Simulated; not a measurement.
# C5H8NOP at 2 levels of theory: results, times and hardware

C5H8NOP (SMILES CN(C)c1cocp1) has 16 atoms, and is taken here as neutral and with spin multiplicity 1. A run at the r²SCAN-D4/def2-SVP level (156 basis functions) took 2.5 s, on 4 threads of an Arm Neoverse V1. Every run below took under ten seconds.

Neighbour distances include: C–P 1.71 to 1.79 Å, C–O 1.33 to 1.34 Å, C–N 1.38 to 1.44 Å, C–C 1.37 Å. Single points, run with an electronic-structure code. Hardware for each run: 4 threads of an Arm Neoverse V1.

| Method | Basis | Energy (hartree) | Wall time | Notes |
| --- | --- | --- | --- | --- |
| r²SCAN-D4 | def2-SVP (156 functions) | −666.07879 | 2.5 s | no search from other starts |
| HF | STO-3G (52 functions) | −656.14342 | 0.26 s |  |

No ratio is drawn from the two times, since the runs differ in settings.

The r²SCAN-D4/def2-SVP run was launched with `dft run input.yaml --threads 4 --pin off --max-ram 7830MiB --events-out events.jsonl --progress --plain --runs-dir runs`.

Each time is the wall time of a single run on a host shared with other jobs, which makes it rough. The program was a development build of December 2026, and later builds may differ in speed. Unless noted, its times include a search for a lower state from other starts. The results hold for the settings shown, and need not be converged.
